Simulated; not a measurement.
# C3H11FN2Si: results and run times by method

C3H11FN2Si (SMILES CCCN[SiH](N)F) has 18 atoms, and is taken here as neutral and with spin multiplicity 1. A run at the CCSD(T)/def2-SVP level (157 basis functions) took 55 s, on 4 threads of an Arm Neoverse V1. Every run below took under a minute.

Neighbour distances include: Si–F 1.65 Å, Si–N 1.72 to 1.73 Å, C–N 1.46 Å, C–C 1.53 to 1.54 Å. Single points, computed with an electronic-structure code. Hardware for each run: 4 threads of an Arm Neoverse V1.
- PBE0 (def2-SVPD, 235 functions; also forces): 7.2 s; energy −619.10641 hartree, HOMO–LUMO gap 7.57 eV, dipole 2.01 D
- MP2 (def2-TZVPP, 382 functions; 11 frozen orbitals): 13 s; energy −618.89030 hartree, correlation energy −1.32524 hartree
- CCSD(T) (def2-SVP, 157 functions; 11 frozen orbitals): 55 s; energy −618.22026 hartree, correlation energy −1.15483 hartree

No ratio to PBE0/def2-SVPD is drawn for MP2/def2-TZVPP or CCSD(T)/def2-SVP, since the runs differ in settings.

Another geometry was used too. Neighbour distances include: Si–F 1.62 Å, Si–N 1.70 to 1.72 Å, C–N 1.44 Å, C–C 1.52 to 1.53 Å. Single point, computed with an electronic-structure code. Settings: def2-SVP (157 functions); no search from other starts. r²SCAN-D4 took 2.2 s on 4 threads of an Arm Neoverse V1. Result: energy −619.35444 hartree.

The CCSD(T)/def2-SVP run was launched with `dft run input.yaml --threads 4 --pin off --max-ram 7830MiB --events-out events.jsonl --progress --plain --runs-dir runs`.

Times are wall-clock times, each measured once on a shared host, where other jobs can slow it. The program was a development build of December 2026, and later builds may differ in speed. Unless noted, its times include a search for a lower state from other starts. Results belong to these settings; their convergence is not shown here.
